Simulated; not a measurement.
The cost of calculations on Be9Te9

The system is a supercell of composition Be9Te9. A run at the HSE06 level (18 atoms, 6×6×1 k mesh) took 2.3 min, on 4 threads of an Arm Neoverse V2. Every run below took under five minutes.

Cell: 18 atoms, edges of 4.005, 4.005 and 29.434 Å, angles of 90°, 90° and 120°, 22.72 Å³ per atom. Single points with fields on a grid, run with an electronic-structure code. Settings: plane waves to 420 eV with PAW (an earlier set); no spin polarisation. Each run used 4 threads of an Arm Neoverse V2.

Method      k mesh  Gap (eV)  Wall time  Notes
PBE-D3(BJ)  9×9×1   2.09      18 s       also forces
HSE06       6×6×1   2.70      2.3 min

No ratio is drawn from the two times, since the runs differ in settings.

The HSE06 run was launched with:
    dft run input.yaml --threads 4 --pin off --max-ram 10240MiB --backend cpu --events-out ev --progress --plain --runs-dir out

Times are wall-clock times, each measured once on a host shared with other jobs, which makes it rough. The program was a development build of December 2026, and later builds may differ in speed. Gaps lie between the cell's highest filled and lowest empty level on the k mesh. Results belong to these settings; their convergence is not shown here.
